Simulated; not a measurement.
# What RPBE and B2GP-PLYP cost for CH5B2F

CH5B2F has 9 atoms, and is taken here with a charge of +1 and with spin multiplicity 2. A run at the B2GP-PLYP/cc-pVTZ-DK level (190 basis functions) needed 16 s, on 2 threads of an Arm Neoverse V2. Every run below took under a minute.

Neighbour distances include: B–F 1.33 Å, B–C 1.56 Å, B–B 1.68 Å, C–H 1.09 to 1.10 Å. Single points with forces, run with an electronic-structure code. Settings: unrestricted. Hardware for each run: 2 threads of an Arm Neoverse V2.
- RPBE (def2-mTZVPP, 106 functions): 1.9 s; energy −190.37870 hartree
- B2GP-PLYP (cc-pVTZ-DK, 190 functions; 4 frozen orbitals; no search from other starts): 16 s; energy −190.29375 hartree

No cost ratio is given, since the runs differ in settings.

The B2GP-PLYP/cc-pVTZ-DK run was launched with `dft run in.yaml --threads 2 --pin off --events-out ev --progress --plain --max-ram 4352MiB`.

Times are wall-clock times, each measured once on a shared host, where other jobs can slow it. The program was a development build of December 2026, and later builds may differ in speed. Unless noted, its times include a search for a lower state from other starts. The results hold for the settings shown, and need not be converged.
